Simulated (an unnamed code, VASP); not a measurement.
# What PBE and HSE06 cost for LiCaLa

The system is a crystal of composition LiCaLa. A run at the HSE06 level (3 atoms, 2×2×2 k mesh) needed 11 min in VASP, with 1 MPI rank on an Intel Xeon.

Cell: 3 atoms, space group I-4m2, edges of 5.427, 5.427 and 6.882 Å, angles of 66.8°, 66.8° and 90°, 56.08 Å³ per atom. Single point with forces, stress and fields on a grid, computed with VASP 6.6.1. Settings: plane waves to 650 eV with PAW (Ca_sv, La, Li_sv); a 2×2×2 k mesh; no spin polarisation. HSE06 took 11 min with 1 MPI rank on an Intel Xeon. Result: pressure −2.8 GPa.

The time of HSE06 includes a first step with PBE, which took 73 s.

Starting cell: 3 atoms, space group I-4m2, edges of 5.548, 5.548 and 7.036 Å, angles of 66.8°, 66.8° and 90°, 59.93 Å³ per atom. Relaxation of cell and atoms, run with the unnamed code. Further output: DOS, Bader charges, populations and fields on a grid. Settings: plane waves to 420 eV with PAW; a 7×7×7 k mesh; no spin polarisation; started from an earlier run. PBE result: relaxed volume 38.45 Å³/atom, no gap.

Each step of the HSE06 run was launched with `mpirun -np 1 vasp_std > vasp.out`.

Times are wall-clock times, each measured once on a host shared with other jobs, which makes it rough. The unnamed code was a development build of December 2026. The results hold for the settings shown, and need not be converged.
